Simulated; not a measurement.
# Timings for Li8H8: PBE, CCSD(T) and more

Li8H8 has 16 atoms, and is taken here with a charge of −1 and with spin multiplicity 2. A run at the CCSD(T)/def2-SVPD level (160 basis functions) needed 10 min, on 4 threads of an Arm Neoverse V1, building on an earlier run.

Neighbour distances: Li–Li 2.48 to 3.19 Å, Li–H 1.73 to 1.98 Å. Single points, computed with an electronic-structure code. Settings: unrestricted; no search from other starts; started from an earlier run. Hardware for each run: 4 threads of an Arm Neoverse V1.

| Method | Basis | Energy (hartree) | Correlation energy (hartree) | Wall time | Notes |
| --- | --- | --- | --- | --- | --- |
| PBE-D4 | def2-TZVPD (208 functions) | −64.88891 | – | 6.5 s | also forces |
| r²SCAN-D4 | def2-TZVPD (208 functions) | −65.04539 | – | 11 s |  |
| HSE06-D4 | def2-TZVPD (208 functions) | −64.92306 | – | 8.0 s |  |
| LC-ωPBE | def2-TZVPD (208 functions) | −65.01570 | – | 6.5 s |  |
| PBE0-D4 | def2-TZVPD (208 functions) | −64.93522 | – | 9.0 s |  |
| CCSD(T) | def2-SVPD (160 functions) | −64.62044 | −0.31375 | 10 min | no frozen orbitals |

No ratio to PBE-D4/def2-TZVPD is drawn for the higher levels, since the runs differ in settings. The highest filled level lies above zero in at least one run, where the extra charge is then held only by the finite basis.

The CCSD(T)/def2-SVPD run was launched with `dft run in.yaml --threads 4 --pin off --events-out ev --progress --plain --max-ram 3916MiB`.

Each time is the wall time of a single run on a host shared with other jobs, which makes it rough. The program was a development build of December 2026, and later builds may differ in speed. The results hold for the settings shown, and need not be converged.
